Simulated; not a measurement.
BaCaI4 at 2 levels of theory: results, times and hardware

The system is a crystal of composition BaCaI4. A relaxation of cell and atoms at the r²SCAN+rVV10 level (6 atoms, 4×4×4 k mesh) needed 2.2 min, on 2 threads of an Arm Neoverse V1.

Starting cell: 6 atoms, space group I-4, edges of 6.886 Å, angles of 110°, 110° and 108.5°, 41.88 Å³ per atom. Relaxation of cell and atoms, computed with an electronic-structure code. Settings: plane waves to 500 eV with PAW; a 4×4×4 k mesh; no spin polarisation. r²SCAN+rVV10 took 2.2 min on 2 threads of an Arm Neoverse V1. Result: relaxed volume 43.07 Å³/atom, gap 2.88 eV.

Starting cell: 6 atoms, space group P1, edges of 6.945, 6.850 and 6.883 Å, angles of 110°, 110.6° and 108.1°, 41.84 Å³ per atom. Relaxation of cell and atoms, computed with an electronic-structure code. Further output: fields on a grid. Settings: plane waves to 420 eV with PAW; a 4×4×4 k mesh; no spin polarisation. PBEsol took 15 min on 2 threads of an Arm Neoverse V1. Result: relaxed volume 50.21 Å³/atom, gap 3.64 eV.

The r²SCAN+rVV10 run was launched with:
    dft run input.yaml --threads 2 --pin off --max-ram 2211MiB --backend cpu --events-out ev --progress --plain --runs-dir out

Times are wall-clock times, each measured once on a host shared with other jobs, which makes it rough. The times of the program are those of a development build of December 2026. Gaps are read on the k mesh, which can miss the band edges. Results belong to these settings; their convergence is not shown here.
